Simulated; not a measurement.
# Timings for LiSi11O24: r²SCAN and HSE06

The system is a supercell of composition LiSi11O24 with a charge of −3 per cell. A run at the HSE06 level (36 atoms, 1×1×1 shifted k mesh) needed 18 s, on one NVIDIA H100 GPU and 4 threads of an AMD EPYC 7R13 (Zen 3). Every run below took under a minute.

Cell: 36 atoms, edges of 9.902, 9.902 and 5.443 Å, angles of 90°, 90° and 120°, 12.84 Å³ per atom. Single points with forces, populations and analysis of states, computed with an electronic-structure code. Settings: a 1×1×1 shifted k mesh; no spin polarisation; symmetry off.

| Method | Basis | Gap (eV) | Largest force (eV/Å) | Wall time | Hardware |
| --- | --- | --- | --- | --- | --- |
| r²SCAN | PAW, 500 eV | 5.04 | 0.430 | 14 s | 4 threads, AMD EPYC 7R13 (Zen 3) |
| HSE06 | PAW, 420 eV | 6.20 | 0.622 | 18 s | 1 × NVIDIA H100 + 4 threads, AMD EPYC 7R13 (Zen 3) |

No cost ratio is given, since the runs differ in hardware and settings.

The HSE06 run was launched with `dft run in.yaml --threads 4 --pin off --max-ram 61750MiB --runs-dir r --events-out ev --progress --plain --backend cuda --devices 0, --max-vram 37GiB`.

Times are wall-clock times, each measured once on a shared host, where other jobs can slow it. Other jobs may have used the GPU too. The program was a development build of December 2026, and later builds may differ in speed. Gaps lie between the cell's highest filled and lowest empty level on the k mesh. The 1×1×1 mesh is coarse, and a denser one would cost more. The results hold for the settings shown, and need not be converged.
